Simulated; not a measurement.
# C3H6FeN3O3: results and run times by method

C3H6FeN3O3 has 16 atoms, and is taken here with a charge of −1 and with spin multiplicity 5, which need not be its ground state. A run at the MP2/def2-SVPD level (271 basis functions) finished in 29 s, on 4 threads of an Intel Xeon 6975P-C (Granite Rapids), building on an earlier run.

Neighbour distances: Fe–O 2.34 Å, Fe–C 2.06 to 2.08 Å, C–N 1.17 Å, O–H 0.96 to 0.97 Å. No bond of normal length joins C3H4FeN3O2 and H2O, which come within 2.44 Å. Single points, run with an electronic-structure code. Settings: unrestricted; no search from other starts; started from an earlier run. Each one ran with 4 threads of an Intel Xeon 6975P-C (Granite Rapids).

| Method | Basis | Energy (hartree) | Correlation energy (hartree) | Wall time | Notes |
| --- | --- | --- | --- | --- | --- |
| BLYP-D4 | def2-TZVPD (444 functions) | −1771.91895 | – | 23 s |  |
| PBE-D4 | def2-TZVPD (444 functions) | −1771.12813 | – | 22 s |  |
| r²SCAN-D4 | def2-TZVPD (444 functions) | −1771.64450 | – | 50 s |  |
| HF | def2-TZVPD (444 functions) | −1767.83799 | – | 2.8 min |  |
| LC-ωPBE | def2-TZVPD (444 functions) | −1771.39339 | – | 38 s |  |
| PBE0-D4 | def2-TZVPD (444 functions) | −1771.13331 | – | 1.9 min |  |
| r²SCAN0-D4 | def2-TZVPD (444 functions) | −1771.52846 | – | 2.4 min |  |
| MP2 | def2-SVPD (271 functions) | −1768.92779 | −1.82869 | 29 s | 14 frozen orbitals |

No ratio to PBE-D4/def2-TZVPD is drawn for the higher levels, because of different settings or a start from an earlier run.

The MP2/def2-SVPD run was launched with `dft run in.yaml --threads 4 --pin off --events-out ev --progress --plain --max-ram 8704MiB`.

Each time is the wall time of a single run on a shared host, where other jobs can slow it. The program was a development build of December 2026, and later builds may differ in speed. Results belong to these settings; their convergence is not shown here.
